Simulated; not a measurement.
# AlSi47C48 at 3 levels of theory: results, times and hardware

The system is a supercell of composition AlSi47C48 with a charge of −1 per cell. A run at the HSE06 level (96 atoms, 1×1×1 shifted k mesh) took 80 s, on 8 threads of an Intel Xeon 6975P-C (Granite Rapids), building on an earlier run.

Cell: 96 atoms, edges of 10.718, 10.718 and 10.129 Å, angles of 90°, 90° and 120°, 10.50 Å³ per atom. Single points with forces, computed with an electronic-structure code. Settings: no spin polarisation. Each run used 8 threads of an Intel Xeon 6975P-C (Granite Rapids).
- PBE (plane waves to 420 eV with PAW (an earlier set); 2×2×2 shifted mesh; started from an earlier run; also populations and analysis of states): 20 s; gap 2.65 eV, largest force 0.027 eV/Å
- r²SCAN (plane waves to 500 eV with PAW (an earlier set); 1×1×1 shifted mesh): 8.7 s; gap 3.32 eV, largest force 0.046 eV/Å
- HSE06 (plane waves to 420 eV with PAW (an earlier set); 1×1×1 shifted mesh; started from an earlier run; also populations and analysis of states): 80 s; gap 3.89 eV, largest force 0.053 eV/Å

No ratio to PBE is drawn for r²SCAN or HSE06, since the runs differ in settings.

The HSE06 run was launched with `dft run input.yaml --threads 8 --pin off --max-ram 19783MiB --backend cpu --events-out ev --progress --plain --runs-dir out`.

Each time is the wall time of a single run on a host shared with other jobs, which makes it rough. The program was a development build of December 2026, and later builds may differ in speed. Gaps lie between the cell's highest filled and lowest empty level on the k mesh. The results hold for the settings shown, and need not be converged.
